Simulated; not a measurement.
Timings for Mo18Se35: PBE, HSE06 and more

The system is a supercell of composition Mo18Se35 with a charge of −1 per cell. A run at the HSE06 level (53 atoms, 1×1×1 shifted k mesh) finished in 2.2 min, on one NVIDIA H100 GPU and 2 threads of an AMD EPYC 7R13 (Zen 3), building on an earlier run.

Cell: 53 atoms, edges of 9.744, 9.744 and 12.743 Å, angles of 90°, 90° and 120°, 19.77 Å³ per atom. Single points with forces, run with an electronic-structure code. Settings: a 1×1×1 shifted k mesh; spin-polarised; total moment held. Hardware for each run: one NVIDIA H100 GPU and 2 threads of an AMD EPYC 7R13 (Zen 3).

Method  Basis                         Gap (eV)  Largest force (eV/Å)  Net moment (μB)  Wall time  Notes
LDA     PAW (an earlier set), 420 eV  0.13      0.473                 1.00             6.5 s
PBE     PAW (an earlier set), 550 eV  0.21      0.029                 1.00             7.6 s
r²SCAN  PAW (an earlier set), 500 eV  0.44      0.341                 1.00             19 s
HSE06   PAW (an earlier set), 420 eV  –         0.661                 –                2.2 min    started from an earlier run; also populations, field gradients and analysis of states

No ratio to PBE is drawn for r²SCAN or HSE06, since the runs differ in settings. At one k point in this cell, the results of HSE06 may be off.

Each time is the wall time of a single run on a host shared with other jobs, which makes it rough. Other jobs may have used the GPU too. The program was a development build of December 2026, and later builds may differ in speed. With spin, its times can include a search for a lower state. Gaps lie between the cell's highest filled and lowest empty level on the k mesh. The 1×1×1 mesh is coarse, and a denser one would cost more. Results belong to these settings; their convergence is not shown here.
